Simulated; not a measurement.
# How long does ωB97X take for SiAsN2H7?

SiAsN2H7 has 11 atoms, and is taken here with a charge of +1 and with spin multiplicity 2. A run at the ωB97X/ANO-RCC-VTZP level (235 basis functions) finished in 81 s, on 4 threads of an Arm Neoverse N1. Every run below took under five minutes.

Neighbour distances include: As–N 1.84 to 1.85 Å, Si–N 1.72 Å, As–H 1.53 Å, Si–H 1.49 Å. Single points, run with an electronic-structure code. Settings: aug-cc-pVTZ (362 functions); unrestricted. Hardware for each run: 4 threads of an Arm Neoverse N1.
- PBEsol: 31 s; energy −2635.72642 hartree
- RPBE-D3(BJ)-ATM (also forces): 87 s; energy −2638.79175 hartree

No ratio is drawn from the two times, since the runs differ in settings.

Another geometry was used too. Neighbour distances include: As–N 1.66 to 1.80 Å, Si–N 1.69 Å, As–H 1.63 Å, Si–H 1.49 Å. The geometry need not be a minimum. Single point with forces, computed with an electronic-structure code. Settings: ANO-RCC-VTZP (235 functions); unrestricted; density fitting. ωB97X took 81 s on 4 threads of an Arm Neoverse N1. Result: energy −2664.41783 hartree.

The ωB97X/ANO-RCC-VTZP run was launched with `dft run in.yaml --threads 4 --pin off --events-out ev --progress --plain --max-ram 10444MiB`.

Each time is the wall time of a single run on a shared host, where other jobs can slow it. The program was a development build of December 2026, and later builds may differ in speed. Unless noted, its times include a search for a lower state from other starts. The results hold for the settings shown, and need not be converged.
